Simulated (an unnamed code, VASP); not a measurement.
GaAs3N4: results and run times by method

The system is a crystal of composition GaAs3N4. A relaxation of cell and atoms at the r²SCAN+rVV10 level (8 atoms, 4×4×8 k mesh) took 41 min in VASP, with 1 MPI rank on an Intel Xeon.

Starting cell: 8 atoms, space group Cmmm, edges of 5.481, 5.481 and 3.166 Å, angles of 90°, 90° and 109.6°, 11.20 Å³ per atom. Relaxation of cell and atoms, run with VASP 6.6.1. Settings: plane waves to 660 eV with PAW (As, Ga_d, N); a 4×4×8 k mesh; no spin polarisation. r²SCAN+rVV10 took 41 min with 1 MPI rank on an Intel Xeon. Result: relaxed volume 11.29 Å³/atom, no gap.

The time of r²SCAN+rVV10 includes a first relaxation with PBE, which took 6.5 min.

Starting cell: 8 atoms, space group P1, edges of 5.483, 5.383 and 3.158 Å, angles of 90.2°, 90° and 107.8°, 11.09 Å³ per atom. Relaxation of cell and atoms, run with the unnamed code. Settings: plane waves to 420 eV with PAW; a 4×4×6 k mesh; no spin polarisation. PBEsol result: relaxed volume 14.08 Å³/atom, gap 0.93 eV.

Each step of the r²SCAN+rVV10 run was launched with:
    mpirun -np 1 vasp_std > vasp.out

Times are wall-clock times, each measured once on a shared host, where other jobs can slow it. The unnamed code was a development build of December 2026. Gaps are read on the k mesh, which can miss the band edges. The results hold for the settings shown, and need not be converged.
